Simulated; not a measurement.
# The cost of calculations on C4H7BrSi

C4H7BrSi has 13 atoms, and is taken here with a charge of +1 and with spin multiplicity 2. A run at the CCSD(T)/def2-TZVPP level (312 basis functions) took 44 s, on one NVIDIA H100 GPU and 2 threads of an AMD EPYC 7R13 (Zen 3).

Neighbour distances include: Si–Br 2.23 Å, Si–C 1.85 Å, C–C 1.33 Å, Si–H 1.48 Å. Single points, run with an electronic-structure code. Settings: unrestricted.

| Method | Basis | Energy (hartree) | Correlation energy (hartree) | Wall time | Hardware | Notes |
| --- | --- | --- | --- | --- | --- | --- |
| PBE-D4 | def2-TZVPP (312 functions) | −3019.27473 | – | 10 s | 1 × NVIDIA H100 + 2 threads, AMD EPYC 7R13 (Zen 3) |  |
| r²SCAN-D4 | def2-TZVPP (312 functions) | −3019.87834 | – | 12 s | 1 × NVIDIA H100 + 2 threads, AMD EPYC 7R13 (Zen 3) |  |
| B3LYP-D4 | def2-TZVPP (312 functions) | −3020.08500 | – | 8.5 s | 1 × NVIDIA H100 + 2 threads, AMD EPYC 7R13 (Zen 3) |  |
| PBE0-D4 | def2-TZVPP (312 functions) | −3019.39955 | – | 15 s | 1 × NVIDIA H100 + 2 threads, AMD EPYC 7R13 (Zen 3) |  |
| ωB97M-V | def2-TZVPP (312 functions) | −3019.74953 | – | 14 s | 1 × NVIDIA H100 + 2 threads, AMD EPYC 7R13 (Zen 3) |  |
| B2PLYP | def2-TZVPP (312 functions) | −3019.34956 | – | 10 s | 1 × NVIDIA H100 + 2 threads, AMD EPYC 7R13 (Zen 3) | 18 frozen orbitals |
| MP2 | def2-QZVPP (597 functions) | −3018.06565 | −1.33952 | 42 s | 1 × NVIDIA H100 + 2 threads, AMD EPYC 7R13 (Zen 3) | 18 frozen orbitals |
| RPA@HF | def2-SVPD (201 functions) | −3017.04676 | −0.97255 | 3.2 min | 2 threads, AMD EPYC 7R13 (Zen 3) | 18 frozen orbitals |
| CCSD(T) | def2-TZVPP (312 functions) | −3017.73939 | −1.07852 | 44 s | 1 × NVIDIA H100 + 2 threads, AMD EPYC 7R13 (Zen 3) | 18 frozen orbitals |

No ratio to PBE-D4/def2-TZVPP is drawn for the higher levels, because of different hardware or settings or searches for a lower state.

The CCSD(T)/def2-TZVPP run was launched with `dft run in.yaml --threads 2 --pin off --events-out ev --progress --plain --max-ram 20480MiB --backend cuda --devices 0, --max-vram 18GiB`.

Each time is the wall time of a single run on a host shared with other jobs, which makes it rough. Other jobs may have used the GPU too. The times of the program are those of a development build of December 2026. Unless noted, its times include a search for a lower state from other starts. The results hold for the settings shown, and need not be converged.
